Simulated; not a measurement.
# LiPd3 at 2 levels of theory: results, times and hardware

The system is a crystal of composition LiPd3. A run at the r²SCAN level (4 atoms, 18×18×6 k mesh) finished in 3.1 min, on 1 thread of an Intel Xeon Platinum 8223CL (Skylake/Cascade Lake). Every run below took under five minutes.

Cell: 4 atoms, space group P4/mmm, edges of 2.782, 2.782 and 7.455 Å, angles of 90°, 14.42 Å³ per atom. Single points with forces, stress, bands on a path, DOS, Bader charges, populations and fields on a grid, computed with an electronic-structure code. Settings: an 18×18×6 k mesh; no spin polarisation. Hardware for each run: 1 thread of an Intel Xeon Platinum 8223CL (Skylake/Cascade Lake).
- PBE (plane waves to 420 eV with PAW): 96 s; no gap, pressure 0.0 GPa, largest force 0.001 eV/Å
- r²SCAN (plane waves to 500 eV with PAW): 3.1 min; no gap, pressure −3.5 GPa, largest force 0.070 eV/Å

No cost ratio is given, since the runs differ in settings.

The r²SCAN run was launched with `dft run input.yaml --threads 1 --pin off --max-ram 2560MiB --backend cpu --events-out ev --progress --plain --runs-dir out`.

Times are wall-clock times, each measured once on a host shared with other jobs, which makes it rough. The times of the program are those of a development build of December 2026. The results hold for the settings shown, and need not be converged.
